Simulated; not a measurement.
# C3H5N: results and run times by method

C3H5N (SMILES C=C=CN) has 9 atoms, and is taken here as neutral and with spin multiplicity 3, which need not be its ground state. A run at the B3LYP-D3(BJ)-ATM/def2-TZVPD level (193 basis functions) finished in 8.0 s, on 2 threads of an Arm Neoverse V1. Every run below took under a minute.

Neighbour distances: C–N 1.40 Å, C–C 1.30 to 1.31 Å, N–H 1.01 Å, C–H 1.09 Å. Single point with forces, computed with an electronic-structure code. Settings: 6-31++G** (102 functions); restricted open-shell. B97 took 13 s on 2 threads of an Arm Neoverse V1. Result: energy −171.81458 hartree, dipole 1.31 D.

Another geometry was used too. Neighbour distances: C–N 1.23 Å, C–C 1.02 to 1.66 Å, N–H 1.20 Å, C–H 1.05 to 1.30 Å. No bond of normal length joins C3H4N and H, which come within 1.39 Å. The geometry need not be a minimum. Single point, computed with an electronic-structure code. Settings: def2-TZVPD (193 functions); unrestricted. B3LYP-D3(BJ)-ATM took 8.0 s on 2 threads of an Arm Neoverse V1. Result: energy −171.62303 hartree.

The B3LYP-D3(BJ)-ATM/def2-TZVPD run was launched with `dft run in.yaml --threads 2 --pin off --events-out ev --progress --plain --max-ram 4352MiB`.

Times are wall-clock times, each measured once on a shared host, where other jobs can slow it. The times of the program are those of a development build of December 2026. Unless noted, its times include a search for a lower state from other starts. The results hold for the settings shown, and need not be converged.
